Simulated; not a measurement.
# Timings for Ti15BiO31: r²SCAN and HSE06

The system is a supercell of composition Ti15BiO31 with a charge of +1 per cell. A run at the HSE06 level (47 atoms, 1×1×1 shifted k mesh) needed 14 s, on one NVIDIA H100 GPU and 4 threads of an AMD EPYC 7R13 (Zen 3). Every run below took under a minute.

Cell: 47 atoms, edges of 9.183, 9.183 and 5.878 Å, angles of 90°, 10.55 Å³ per atom. Single points with forces, populations and analysis of states, run with an electronic-structure code. Settings: a 1×1×1 shifted k mesh; no spin polarisation; symmetry off. Each run used one NVIDIA H100 GPU and 4 threads of an AMD EPYC 7R13 (Zen 3).
- r²SCAN (plane waves to 500 eV with PAW): 3.8 s; gap 1.31 eV, largest force 0.108 eV/Å
- HSE06 (plane waves to 420 eV with PAW): 14 s; gap 2.12 eV, largest force 0.406 eV/Å

No ratio is drawn from the two times, since the runs differ in settings.

The HSE06 run was launched with `dft run in.yaml --threads 4 --pin off --max-ram 42750MiB --runs-dir r --events-out ev --progress --plain --backend cuda --devices 0, --max-vram 37GiB`.

Times are wall-clock times, each measured once on a host shared with other jobs, which makes it rough. Other jobs may have used the GPU too. The times of the program are those of a development build of December 2026. Gaps lie between the cell's highest filled and lowest empty level on the k mesh. The 1×1×1 mesh is coarse, and a denser one would cost more. The results hold for the settings shown, and need not be converged.
